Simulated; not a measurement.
CH2FSi2: results and run times by method

CH2FSi2 has 6 atoms, and is taken here with a charge of +1 and with spin multiplicity 1. A run at the CCSD(T)/def2-TZVPP level (174 basis functions) needed 27 s, on 2 threads of an Intel Xeon Platinum 8259CL (Cascade Lake). Every run below took under a minute.

Neighbour distances: Si–Si 2.54 Å, Si–C 1.73 to 1.84 Å, C–F 1.30 Å, Si–H 1.47 to 1.54 Å. Single points, computed with an electronic-structure code. Settings: def2-TZVPP (174 functions). Hardware for each run: 2 threads of an Intel Xeon Platinum 8259CL (Cascade Lake).

Method     Energy (hartree)  Correlation energy (hartree)  HOMO–LUMO gap (eV)  Wall time  Notes
PBE-D4     −717.38814        –                             –                   2.0 s
r²SCAN-D4  −717.69558        –                             –                   3.4 s
B3LYP-D4   −717.86150        –                             –                   2.6 s
PBE0-D4    −717.43250        –                             5.00                2.8 s
ωB97M-V    −717.74148        –                             –                   7.5 s
CCSD(T)    −716.68140        −0.65609                      –                   27 s       12 frozen orbitals

At the same numerical settings on the same kind of machine, r²SCAN-D4 took about 1.7 times as long as PBE-D4, ωB97M-V about 3.7 times and CCSD(T) about 13 times.

The CCSD(T) run was launched with:
    dft run in.yaml --threads 2 --pin off --events-out ev --progress --plain --max-ram 4352MiB

Times are wall-clock times, each measured once on a shared host, where other jobs can slow it. The program was a development build of December 2026, and later builds may differ in speed. Unless noted, its times include a search for a lower state from other starts. Results belong to these settings; their convergence is not shown here.
